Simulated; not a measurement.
# C4H2F3NSe: results and run times by method

C4H2F3NSe (SMILES FC(F)(F)c1cnc[se]1) has 11 atoms, and is taken here as neutral and with spin multiplicity 1. A run at the CCSD(T)/def2-SVP level (154 basis functions) finished in 56 s, on 4 threads of an Arm Neoverse V2.

Neighbour distances include: C–Se 1.86 to 1.89 Å, C–F 1.34 to 1.35 Å, C–N 1.30 to 1.36 Å, C–C 1.37 to 1.49 Å. Single points, run with an electronic-structure code. Each run used 4 threads of an Arm Neoverse V2.
- MP2 (def2-TZVPP, 324 functions; 17 frozen orbitals): 9.6 s; energy −2907.27015 hartree, correlation energy −1.83659 hartree
- CCSD(T) (def2-SVP, 154 functions; 17 frozen orbitals): 56 s; energy −2906.05534 hartree, correlation energy −1.53010 hartree

No ratio is drawn from the two times, since the runs differ in settings.

Another geometry was used too. Neighbour distances include: C–Se 1.86 to 1.88 Å, C–F 1.34 Å, C–N 1.28 to 1.34 Å, C–C 1.37 to 1.48 Å. Single point, run with an electronic-structure code. Settings: def2-SVP (154 functions); no search from other starts. r²SCAN-D4 took 1.7 s on 4 threads of an Arm Neoverse V2. Result: energy −2908.53580 hartree.

The CCSD(T)/def2-SVP run was launched with `dft run input.yaml --threads 4 --pin off --max-ram 7830MiB --events-out events.jsonl --progress --plain --runs-dir runs`.

Each time is the wall time of a single run on a host shared with other jobs, which makes it rough. The program was a development build of December 2026, and later builds may differ in speed. Unless noted, its times include a search for a lower state from other starts. The results hold for the settings shown, and need not be converged.
